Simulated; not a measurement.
# Timings for C2H3Mg: r²SCAN, CCSD(T) and more

C2H3Mg has 6 atoms, and is taken here with a charge of +1 and with spin multiplicity 1. A run at the CCSD(T)/def2-TZVPP level (136 basis functions) finished in 25 s, on 1 thread of an Arm Neoverse V1.

Neighbour distances: Mg–C 2.07 Å, C–C 1.33 Å, C–H 1.09 to 1.10 Å. Single points, run with an electronic-structure code. Hardware for each run: 1 thread of an Arm Neoverse V1.
- PBE0 (def2-TZVPD, 136 functions; also forces): 3.6 s; energy −277.59630 hartree, HOMO–LUMO gap 4.07 eV
- CCSD(T) (def2-TZVPP, 136 functions; 3 frozen orbitals): 25 s; energy −277.37047 hartree, correlation energy −0.55177 hartree

No cost ratio is given, since the runs differ in settings.

Another geometry was used too. Neighbour distances: Mg–C 2.09 Å, C–C 1.31 Å, C–H 1.09 Å. Single point, run with an electronic-structure code. Settings: def2-SVP (61 functions); no search from other starts. r²SCAN-D4 took 1.5 s on 1 thread of an Arm Neoverse V1. Result: energy −277.56265 hartree.

The CCSD(T)/def2-TZVPP run was launched with `dft run input.yaml --threads 1 --pin off --max-ram 2610MiB --events-out events.jsonl --progress --plain --runs-dir runs`.

Times are wall-clock times, each measured once on a host shared with other jobs, which makes it rough. The program was a development build of December 2026, and later builds may differ in speed. Unless noted, its times include a search for a lower state from other starts. Results belong to these settings; their convergence is not shown here.
